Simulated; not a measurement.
# The cost of calculations on CH4ClSiSn

CH4ClSiSn (SMILES [SiH2+][CH2][Sn][Cl]) has 8 atoms, and is taken here with a charge of +1 and with spin multiplicity 1. A run at the r²SCAN-D4/def2-SVP level (96 basis functions) finished in 7.5 s, on 1 thread of an AMD EPYC (Zen 3). Every run below took under ten seconds.

Neighbour distances include: Sn–Cl 2.33 Å, Sn–C 2.50 Å, Si–C 1.83 Å, Si–H 1.46 Å. Single points, run with an electronic-structure code. Hardware for each run: 1 thread of an AMD EPYC (Zen 3).

| Method | Basis | Energy (hartree) | HOMO–LUMO gap (eV) | Wall time | Notes |
| --- | --- | --- | --- | --- | --- |
| r²SCAN-D4 | def2-SVP (96 functions) | −1003.99190 | 2.83 | 7.5 s | no search from other starts; core potential |
| HF | STO-3G (54 functions) | −6743.06713 | – | 2.5 s |  |

No cost ratio is given, since the runs differ in settings.

The r²SCAN-D4/def2-SVP run was launched with `dft run input.yaml --threads 1 --pin off --max-ram 2610MiB --events-out events.jsonl --progress --plain --runs-dir runs`.

Times are wall-clock times, each measured once on a host shared with other jobs, which makes it rough. The program was a development build of December 2026, and later builds may differ in speed. Unless noted, its times include a search for a lower state from other starts. Results belong to these settings; their convergence is not shown here.
